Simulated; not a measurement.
# The cost of calculations on ZrTi3Ge8

The system is a crystal of composition ZrTi3Ge8. A run at the r²SCAN level (12 atoms, 6×10×10 k mesh) finished in 8.8 min, on 4 threads of an Arm Neoverse V2.

Cell: 12 atoms, space group Amm2, edges of 7.475, 7.516 and 7.516 Å, angles of 28.8°, 90° and 90°, 16.94 Å³ per atom. Single points with forces, stress, bands on a path, DOS, populations and fields on a grid, computed with an electronic-structure code. Settings: a 6×10×10 k mesh; no spin polarisation. Hardware for each run: 4 threads of an Arm Neoverse V2.

| Method | Basis | Gap (eV) | Pressure (GPa) | Largest force (eV/Å) | Wall time |
| --- | --- | --- | --- | --- | --- |
| PBE | PAW, 420 eV | none | 0.0 | 0.005 | 5.3 min |
| r²SCAN | PAW, 500 eV | none | −2.3 | 0.202 | 8.8 min |

No cost ratio is given, since the runs differ in settings.

The r²SCAN run was launched with `dft run input.yaml --threads 4 --pin off --max-ram 8192MiB --backend cpu --events-out ev --progress --plain --runs-dir out`.

Times are wall-clock times, each measured once on a host shared with other jobs, which makes it rough. The program was a development build of December 2026, and later builds may differ in speed. The results hold for the settings shown, and need not be converged.
